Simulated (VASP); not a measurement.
# How long does r²SCAN take for Mg2Pd2?

The system is a slab of composition Mg2Pd2. A run at the r²SCAN level (4 atoms, 5×5×3 k mesh) needed 3.3 min in VASP, with 1 MPI rank on an AMD EPYC 7R13 (Zen 3). Every run below took under five minutes.

Cell: 4 atoms, edges of 3.160, 3.160 and 6.820 Å, angles of 90°. Single point with forces and stress, run with VASP 6.6.1. Settings: plane waves to 580 eV with PAW (Mg, Pd); a 5×5×3 k mesh; no spin polarisation. r²SCAN took 3.3 min with 1 MPI rank on an AMD EPYC 7R13 (Zen 3). Result: no gap, largest force 1.014 eV/Å.

The forces show that the atoms are well away from equilibrium. The time of r²SCAN includes a first step with PBE, which took 47 s.

Another structure of this composition: 4 atoms, edges of 3.160, 3.160 and 18.740 Å, angles of 90°. Single point with forces, stress and fields on a grid, computed with VASP 6.6.1. Settings: plane waves to 520 eV with PAW (Mg, Pd); a 5×5×1 k mesh; no spin polarisation. PBEsol took 52 s with 1 MPI rank on an Intel Xeon Platinum 8481C (Sapphire Rapids). Result: no gap, largest force 0.969 eV/Å.

The forces show that the atoms are well away from equilibrium.

Each step of the r²SCAN run was launched with `mpirun -np 1 vasp_std > vasp.out`.

Times are wall-clock times, each measured once on a host shared with other jobs, which makes it rough. Results belong to these settings; their convergence is not shown here.
